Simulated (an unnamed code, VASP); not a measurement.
Bi3O4Cl: results and run times by method

The system is a crystal of composition Bi3O4Cl. A run at the PBE0 level (16 atoms, 2×2×2 k mesh) needed 33 min in VASP, on one NVIDIA H100 GPU and 4 MPI ranks on an AMD EPYC 7R13 (Zen 3).

Starting cell: 16 atoms, space group C2/c, edges of 10.046, 10.046 and 5.695 Å, angles of 105°, 105° and 32.7°, 18.66 Å³ per atom. Relaxations of cell and atoms, computed with the unnamed code. Settings: no spin polarisation.

Method      Basis                         k mesh  Relaxed volume (Å³/atom)  Gap (eV)
PBE-D3(BJ)  PAW, 420 eV                   4×4×4   18.69                     2.30
r²SCAN      PAW (an earlier set), 500 eV  2×2×2   19.21                     3.03

Another cell: 16 atoms, space group C2/c, edges of 10.185, 10.185 and 5.737 Å, angles of 105.2°, 105.2° and 32.5°, 19.21 Å³ per atom. Single points with forces and stress, computed with VASP 6.6.1. Settings: a 2×2×2 k mesh; no spin polarisation.

Method  Basis                      Gap (eV)  Pressure (GPa)  Largest force (eV/Å)  Wall time  Hardware                                                 Notes
r²SCAN  PAW (Bi_d, Cl, O), 660 eV  3.01      0.4             0.166                 27 min     1 MPI rank, Intel Xeon Platinum 8488C (Sapphire Rapids)
PBE0    PAW (Bi_d, Cl, O), 520 eV  4.37      −0.7            0.274                 33 min     1 × NVIDIA H100 + 4 MPI ranks, AMD EPYC 7R13 (Zen 3)     PRECFOCK = Fast

No cost ratio is given, since the runs differ in hardware and settings. The times of r²SCAN and PBE0 include a first step with PBE, which took 6.4 min and 4.5 min. A busy host probably lengthened the runs of r²SCAN and PBE0.

Each step of the PBE0 run was launched with:
    mpirun -np 4 vasp_std > vasp.out

Each time is the wall time of a single run on a shared host, where other jobs can slow it. Other jobs may have used the GPU too. Gaps are read on the k mesh, which can miss the band edges. Results belong to these settings; their convergence is not shown here.
